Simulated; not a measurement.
# Timings for BeSi72N96: PBE, HSE06 and more

The system is a supercell of composition BeSi72N96. A run at the HSE06 level (169 atoms, 1×1×1 k mesh) finished in 1.8 min, on one NVIDIA H100 GPU and 4 threads of an AMD EPYC 7R13 (Zen 3). Every run below took under five minutes.

Cell: 169 atoms, edges of 15.249, 15.249 and 8.731 Å, angles of 90°, 90° and 120°, 10.40 Å³ per atom. Single points with forces, populations and analysis of states, computed with an electronic-structure code. Settings: no spin polarisation. Each run used one NVIDIA H100 GPU and 4 threads of an AMD EPYC 7R13 (Zen 3).

| Method | Basis | k mesh | Gap (eV) | Largest force (eV/Å) | Wall time | Notes |
| --- | --- | --- | --- | --- | --- | --- |
| PBE | PAW, 420 eV | 1×1×1 shifted | 1.55 | 0.045 | 8.2 s | symmetry off |
| r²SCAN | PAW, 500 eV | 1×1×1 shifted | 1.80 | 0.094 | 13 s | symmetry off |
| HSE06 | PAW, 420 eV | 1×1×1 | 2.38 | 0.184 | 1.8 min |  |

No ratio to PBE is drawn for r²SCAN or HSE06, since the runs differ in settings.

The HSE06 run was launched with `dft run in.yaml --threads 4 --pin off --max-ram 42750MiB --runs-dir r --events-out ev --progress --plain --backend cuda --devices 0, --max-vram 37GiB`.

Each time is the wall time of a single run on a shared host, where other jobs can slow it. Other jobs may have used the GPU too. The program was a development build of December 2026, and later builds may differ in speed. Gaps lie between the cell's highest filled and lowest empty level on the k mesh. The 1×1×1 mesh is coarse, and a denser one would cost more. The results hold for the settings shown, and need not be converged.
